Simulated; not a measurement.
What PBE and PBE0 cost for Ge2N2H6

Ge2N2H6 has 10 atoms, and is taken here with a charge of −1 and with spin multiplicity 2. A run at the PBE0-D4/def2-TZVPD level (236 basis functions) finished in 12 s, on 4 threads of an Arm Neoverse V2, building on an earlier run. Every run below took under a minute.

Neighbour distances: Ge–Ge 2.73 Å, Ge–N 1.86 Å, Ge–H 1.55 Å, N–H 1.02 Å. Single points, run with an electronic-structure code. Settings: def2-TZVPD (236 functions); unrestricted; no search from other starts; started from an earlier run. Hardware for each run: 4 threads of an Arm Neoverse V2.

Method     Energy (hartree)  Wall time
PBE-D4     −4266.40491       6.0 s
r²SCAN-D4  −4267.08538       13 s
PBE0-D4    −4266.51463       12 s

No ratio to PBE-D4 is drawn for r²SCAN-D4 or PBE0-D4, because of a start from an earlier run. The highest filled level lies above zero in at least one run, where the extra charge is then held only by the finite basis.

The PBE0-D4 run was launched with:
    dft run in.yaml --threads 4 --pin off --events-out ev --progress --plain --max-ram 3916MiB

Times are wall-clock times, each measured once on a shared host, where other jobs can slow it. The times of the program are those of a development build of December 2026. Results belong to these settings; their convergence is not shown here.
